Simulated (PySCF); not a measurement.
# What mPW1PW91 and PBE0 cost for C3H7F3Si2

C3H7F3Si2 has 15 atoms, and is taken here as neutral and with spin multiplicity 1. An NMR calculation at the PBE0/pcSseg-1 level (185 basis functions) needed 23 s in PySCF, on 1 thread of an Arm Neoverse V2.

Neighbour distances include: Si–Si 2.62 Å, Si–C 1.89 to 1.93 Å, C–F 1.34 to 1.35 Å, Si–H 1.49 Å. NMR calculations, run with PySCF 2.14.0 (with in-house routines). Settings: pcSseg-1 (185 functions); density fitting. Each run used 1 thread of an Arm Neoverse V2.

| Method | Mean C shielding (ppm) | Mean H shielding (ppm) | HOMO–LUMO gap (eV) | Wall time | Notes |
| --- | --- | --- | --- | --- | --- |
| PBE0 | 143.6 | 28.68 | 8.07 | 23 s | continuum solvent, chloroform |
| mPW1PW91 | 142.8 | 28.82 | 8.14 | 23 s |  |

No cost ratio is given, since the runs differ in settings.

Times are wall-clock times, each measured once on a host shared with other jobs, which makes it rough. Results belong to these settings; their convergence is not shown here.
